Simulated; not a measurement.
# The cost of calculations on GePSeF

GePSeF has 4 atoms, and is taken here as neutral and with spin multiplicity 1. A run at the r²SCAN-D4/def2-SVP level (96 basis functions) finished in 1.8 s, on 2 threads of an Arm Neoverse V1.

Neighbour distances: Ge–Se 2.31 Å, P–Se 2.26 Å, Ge–F 2.17 Å, P–F 1.88 Å. Single points, run with an electronic-structure code. Each one ran with 2 threads of an Arm Neoverse V1.

| Method | Basis | Energy (hartree) | Wall time | Notes |
| --- | --- | --- | --- | --- |
| r²SCAN-D4 | def2-SVP (96 functions) | −4918.93378 | 1.8 s | no search from other starts |
| HF | STO-3G (50 functions) | −4860.18948 | 0.42 s |  |

No ratio is drawn from the two times, since the runs differ in settings.

The r²SCAN-D4/def2-SVP run was launched with `dft run input.yaml --threads 2 --pin off --max-ram 4350MiB --events-out events.jsonl --progress --plain --runs-dir runs`.

Times are wall-clock times, each measured once on a shared host, where other jobs can slow it. The times of the program are those of a development build of December 2026. Unless noted, its times include a search for a lower state from other starts. The results hold for the settings shown, and need not be converged.
